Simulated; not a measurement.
# How long does r²SCAN take for CH2GeNSb?

CH2GeNSb (SMILES [H][Sb]=[CH][N+]#[Ge-]) has 6 atoms, and is taken here as neutral and with spin multiplicity 1. A run at the r²SCAN-D4/def2-SVP level (96 basis functions) took 2.0 s, on 1 thread of an Intel Xeon Platinum 8488C (Sapphire Rapids).

Neighbour distances include: C–Sb 2.02 Å, Ge–N 1.65 Å, C–N 1.31 Å, Sb–H 1.72 Å. Single points, computed with an electronic-structure code. Each run used 1 thread of an Intel Xeon Platinum 8488C (Sapphire Rapids).
- r²SCAN-D4 (def2-SVP, 96 functions; no search from other starts; core potential): 2.0 s; energy −2410.96593 hartree
- HF (STO-3G, 57 functions): 0.95 s; energy −8395.34839 hartree

No ratio is drawn from the two times, since the runs differ in settings.

The r²SCAN-D4/def2-SVP run was launched with `dft run input.yaml --threads 1 --pin off --max-ram 2610MiB --events-out events.jsonl --progress --plain --runs-dir runs`.

Times are wall-clock times, each measured once on a host shared with other jobs, which makes it rough. The program was a development build of December 2026, and later builds may differ in speed. Unless noted, its times include a search for a lower state from other starts. Results belong to these settings; their convergence is not shown here.
